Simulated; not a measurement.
# How long does HSE06 take for CaB63N64?

The system is a supercell of composition CaB63N64 with a charge of −1 per cell. A run at the HSE06 level (128 atoms, 1×1×1 shifted k mesh) needed 19 s, on one NVIDIA H100 GPU and 4 threads of an AMD EPYC 7R13 (Zen 3), building on an earlier run. Every run below took under a minute.

Cell: 128 atoms, edges of 10.251 Å, angles of 60°, 5.95 Å³ per atom. Single points with forces, run with an electronic-structure code. Settings: no spin polarisation. Hardware for each run: one NVIDIA H100 GPU and 4 threads of an AMD EPYC 7R13 (Zen 3).
- PBE (plane waves to 420 eV with PAW (an earlier set); 2×2×2 shifted mesh; started from an earlier run; also populations and analysis of states): 7.2 s; gap 3.80 eV, largest force 0.248 eV/Å
- r²SCAN (plane waves to 500 eV with PAW (an earlier set); 1×1×1 shifted mesh): 4.0 s; gap 4.42 eV, largest force 0.132 eV/Å
- HSE06 (plane waves to 420 eV with PAW (an earlier set); 1×1×1 shifted mesh; started from an earlier run; also populations and analysis of states): 19 s; gap 5.32 eV, largest force 0.128 eV/Å

No ratio to PBE is drawn for r²SCAN or HSE06, since the runs differ in settings.

Times are wall-clock times, each measured once on a shared host, where other jobs can slow it. Other jobs may have used the GPU too. The program was a development build of December 2026, and later builds may differ in speed. Gaps lie between the cell's highest filled and lowest empty level on the k mesh. The 1×1×1 mesh is coarse, and a denser one would cost more. Results belong to these settings; their convergence is not shown here.
